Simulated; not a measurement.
# C3HSe at 2 levels of theory: results, times and hardware

C3HSe (SMILES [c-]12[c-]3[se+]1C23) has 5 atoms, and is taken here with a charge of −1 and with spin multiplicity 1. A run at the r²SCAN-D4/def2-SVPD level (109 basis functions) took 1.5 s, on 2 threads of an Arm Neoverse V2. Every run below took under ten seconds.

Neighbour distances: C–Se 1.96 to 2.02 Å, C–C 1.47 to 1.55 Å, C–H 1.08 Å. Single points, computed with an electronic-structure code. Hardware for each run: 2 threads of an Arm Neoverse V2.
- r²SCAN-D4 (def2-SVPD, 109 functions; no search from other starts): 1.5 s; energy −2515.84873 hartree
- HF (STO-3G, 34 functions): 0.12 s; energy −2485.97382 hartree

No ratio is drawn from the two times, since the runs differ in settings.

The r²SCAN-D4/def2-SVPD run was launched with `dft run input.yaml --threads 2 --pin off --max-ram 4350MiB --events-out events.jsonl --progress --plain --runs-dir runs`.

Each time is the wall time of a single run on a host shared with other jobs, which makes it rough. The program was a development build of December 2026, and later builds may differ in speed. Unless noted, its times include a search for a lower state from other starts. Results belong to these settings; their convergence is not shown here.
